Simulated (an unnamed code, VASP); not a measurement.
# GaAl2P3 at 4 levels of theory: results, times and hardware

The system is a crystal of composition GaAl2P3. A run at the HSE06 level (6 atoms, 4×4×4 k mesh) needed 50 min in VASP, with 2 MPI ranks on an Intel Xeon Platinum 8488C (Sapphire Rapids).

Cell: 6 atoms, space group Imm2, edges of 6.700 Å, angles of 146.4°, 60° and 131.8°, 20.46 Å³ per atom. Single points with forces and stress, run with VASP 6.6.1. Settings: no spin polarisation.
- PBE (plane waves to 520 eV with PAW (Al, Ga_d, P); 8×8×8 mesh): 6.9 min with 1 MPI rank on an Intel Xeon Platinum 8259CL (Cascade Lake); gap 1.61 eV, pressure 1.6 GPa, largest force 0.075 eV/Å
- r²SCAN (plane waves to 550 eV with PAW (Al, Ga_d, P); 5×5×5 mesh): 10 min with 1 MPI rank on an AMD EPYC (Zen 5); gap 2.07 eV, pressure −0.2 GPa, largest force 0.027 eV/Å
- HSE06 (plane waves to 520 eV with PAW (Al, Ga_d, P); 4×4×4 mesh; PRECFOCK = Fast): 50 min with 2 MPI ranks on an Intel Xeon Platinum 8488C (Sapphire Rapids); gap 2.28 eV, pressure 0.0 GPa, largest force 0.052 eV/Å
- PBE0 (plane waves to 400 eV with PAW (Al, Ga_d, P); 4×4×4 mesh): 37 min with 4 MPI ranks on an Intel Xeon Platinum 8375C (Ice Lake); gap 2.96 eV, pressure −0.3 GPa, largest force 0.044 eV/Å

No ratio to PBE is drawn for r²SCAN, HSE06 or PBE0, since the runs differ in hardware and settings. The times of r²SCAN, HSE06 and PBE0 include a first step with PBE, which took 2.2 min, 52 s and 21 s. A busy host probably lengthened the run of HSE06.

Starting cell: 6 atoms, space group Imm2, edges of 6.746 Å, angles of 146.4°, 60° and 131.8°, 20.89 Å³ per atom. Relaxation of cell and atoms, computed with the unnamed code. Settings: plane waves to 500 eV with PAW; an 8×8×8 k mesh; no spin polarisation; r²SCAN. Result: relaxed volume 20.46 Å³/atom, gap 1.92 eV.

Each step of the HSE06 run was launched with `mpirun -np 2 vasp_std > vasp.out`.

Each time is the wall time of a single run on a shared host, where other jobs can slow it. The unnamed code was a development build of December 2026. Gaps are read on the k mesh, which can miss the band edges. Results belong to these settings; their convergence is not shown here.
